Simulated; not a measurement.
# Sn4SeS3 at 2 levels of theory: results, times and hardware

The system is a crystal of composition Sn4SeS3. A run at the r²SCAN level (8 atoms, 6×8×4 k mesh) took 8.1 min, on 1 thread of an Arm Neoverse V2, building on an earlier run.

Cell: 8 atoms, space group Pm, edges of 4.514, 4.064 and 11.507 Å, angles of 90°, 26.39 Å³ per atom. Single points with bands on a path, computed with an electronic-structure code. Settings: a 6×8×4 k mesh; no spin polarisation. Each run used 1 thread of an Arm Neoverse V2.
- PBE (plane waves to 420 eV with PAW; also forces, stress, DOS, Bader charges, populations and fields on a grid): 8.4 min; gap 0.82 eV, pressure 0.0 GPa
- r²SCAN (plane waves to 500 eV with PAW; started from an earlier run): 8.1 min; gap 1.03 eV

No ratio is drawn from the two times, since the runs differ in settings.

The r²SCAN run was launched with `dft run input.yaml --threads 1 --pin off --max-ram 2560MiB --backend cpu --events-out ev --progress --plain --runs-dir out`.

Times are wall-clock times, each measured once on a host shared with other jobs, which makes it rough. The program was a development build of December 2026, and later builds may differ in speed. Gaps are read on the k mesh, which can miss the band edges. The results hold for the settings shown, and need not be converged.
